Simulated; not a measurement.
# Timings for CH6AlFGe: r²SCAN and CAM-B3LYP

CH6AlFGe (SMILES [CH3][Al]([F])[GeH3]) has 10 atoms, and is taken here as neutral and with spin multiplicity 3, which need not be its ground state. A run at the CAM-B3LYP-D3(BJ)/def2-mTZVPP level (131 basis functions) finished in 3.6 s, on 4 threads of an Arm Neoverse V2. Every run below took under ten seconds.

Neighbour distances include: Al–Ge 2.47 Å, Al–F 1.66 Å, Al–C 1.94 Å, Ge–H 1.54 Å. Single point, run with an electronic-structure code. Settings: def2-mTZVPP (131 functions); unrestricted. CAM-B3LYP-D3(BJ) took 3.6 s on 4 threads of an Arm Neoverse V2. Result: energy −2461.04298 hartree.

Another geometry was used too. Neighbour distances include: Al–Ge 2.42 Å, Al–F 1.66 Å, Al–C 1.98 Å, Ge–H 1.51 Å. Single point, computed with an electronic-structure code. Settings: def2-SVP (108 functions); unrestricted; no search from other starts. r²SCAN-D4 took 3.0 s on 2 threads of an Arm Neoverse V2. Result: energy −2460.36120 hartree.

The CAM-B3LYP-D3(BJ)/def2-mTZVPP run was launched with `dft run in.yaml --threads 4 --pin off --events-out ev --progress --plain --max-ram 10444MiB`.

Times are wall-clock times, each measured once on a host shared with other jobs, which makes it rough. The times of the program are those of a development build of December 2026. Unless noted, its times include a search for a lower state from other starts. Results belong to these settings; their convergence is not shown here.
